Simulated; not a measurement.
How long does PBE0 take for C2O2W?

C2O2W has 5 atoms, and is taken here with a charge of +2 and with spin multiplicity 1. A run at the PBE0-D4/def2-SVP level (88 basis functions) needed 0.84 s, on 4 threads of an AMD EPYC 9R45 (Zen 5). Every run below took under ten seconds.

Neighbour distances: W–C 2.16 Å, C–O 1.11 Å. Single points, computed with an electronic-structure code. Settings: core potential. Each run used 4 threads of an AMD EPYC 9R45 (Zen 5).

Method     Basis                    Energy (hartree)  Wall time  Notes
LDA        def2-TZVPP               −290.97930        2.2 s
PBE-D4     def2-TZVPP               −292.68124        4.1 s
r²SCAN-D4  def2-TZVPP               −292.80061        7.0 s
B3LYP-D4   def2-TZVPP               −292.92129        2.4 s
PBE0-D4    def2-SVP (88 functions)  −292.35115        0.84 s
ωB97M-V    def2-TZVPP               −292.77177        8.0 s
B2PLYP     def2-TZVPP               −292.63061        4.1 s      4 frozen orbitals

With matching settings and hardware, r²SCAN-D4/def2-TZVPP took about 1.7 times as long as PBE-D4/def2-TZVPP, ωB97M-V/def2-TZVPP about 2.0 times and B2PLYP/def2-TZVPP about as long. No ratio to PBE-D4/def2-TZVPP is drawn for PBE0-D4/def2-SVP, since the runs differ in settings.

The PBE0-D4/def2-SVP run was launched with:
    dft run input.yaml --threads 4 --pin off --max-ram 10240MiB --backend cpu --events-out ev --progress --plain --runs-dir out

Times are wall-clock times, each measured once on a shared host, where other jobs can slow it. The program was a development build of December 2026, and later builds may differ in speed. Unless noted, its times include a search for a lower state from other starts. Results belong to these settings; their convergence is not shown here.
